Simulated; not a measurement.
SiN2H at 3 levels of theory: results, times and hardware

SiN2H (SMILES [N-]=[N+]=[SiH]) has 4 atoms, and is taken here as neutral and with spin multiplicity 2. A run at the CCSD(T)/def2-TZVPP level (118 basis functions) needed 27 s, on 1 thread of an Arm Neoverse V2.

Neighbour distances: Si–N 1.84 Å, N–N 1.14 Å, Si–H 1.54 Å. Single points, run with an electronic-structure code. Settings: unrestricted. Hardware for each run: 1 thread of an Arm Neoverse V2.

Method   Basis                       Energy (hartree)  Correlation energy (hartree)  Dipole (D)  Wall time  Notes
PBE0     def2-TZVPD (126 functions)  −399.33631        –                             0.24        3.9 s      also forces
CCSD(T)  def2-TZVPP (118 functions)  −398.92846        −0.52193                      –           27 s       7 frozen orbitals

No ratio is drawn from the two times, since the runs differ in settings. ⟨S²⟩ of the unrestricted determinant reaches 0.99, against 0.75 for a pure spin state. The T1 diagnostic reaches 0.047, so coupled cluster is less dependable here than usual.

Another geometry was used too. Neighbour distances: Si–N 1.68 Å, N–N 1.16 Å, Si–H 1.47 Å. Single point, run with an electronic-structure code. Settings: def2-SVP (51 functions); unrestricted; no search from other starts. r²SCAN-D4 took 1.6 s on 1 thread of an Arm Neoverse V2. Result: energy −399.26309 hartree.

The CCSD(T)/def2-TZVPP run was launched with:
    dft run input.yaml --threads 1 --pin off --max-ram 2610MiB --events-out events.jsonl --progress --plain --runs-dir runs

Times are wall-clock times, each measured once on a host shared with other jobs, which makes it rough. The program was a development build of December 2026, and later builds may differ in speed. Unless noted, its times include a search for a lower state from other starts. The results hold for the settings shown, and need not be converged.
